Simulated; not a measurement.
# Timings for C5H16Si2: PBE, PBE0 and more

C5H16Si2 has 23 atoms, and is taken here with a charge of −1 and with spin multiplicity 2. A run at the PBE0-D4/def2-TZVPD level (415 basis functions) finished in 2.4 min, on 4 threads of an Arm Neoverse V2. Every run below took under five minutes.

Neighbour distances: Si–Si 2.35 Å, Si–C 1.89 Å, Si–H 1.50 Å, C–H 1.10 Å. Single points, computed with an electronic-structure code. Settings: def2-TZVPD (415 functions); unrestricted; no search from other starts. Each one ran with 4 threads of an Arm Neoverse V2.

| Method | Energy (hartree) | Wall time | Notes |
| --- | --- | --- | --- |
| PBE-D4 | −778.69002 | 21 s | started from an earlier run |
| HF | −776.59573 | 55 s | started from an earlier run |
| PBE0-D4 | −778.78301 | 2.4 min |  |

No ratio to PBE-D4 is drawn for PBE0-D4, since the runs differ in settings. The highest filled level lies above zero in at least one run, where the extra charge is then held only by the finite basis.

The PBE0-D4 run was launched with `dft run in.yaml --threads 4 --pin off --events-out ev --progress --plain --max-ram 8704MiB`.

Each time is the wall time of a single run on a host shared with other jobs, which makes it rough. The program was a development build of December 2026, and later builds may differ in speed. The results hold for the settings shown, and need not be converged.
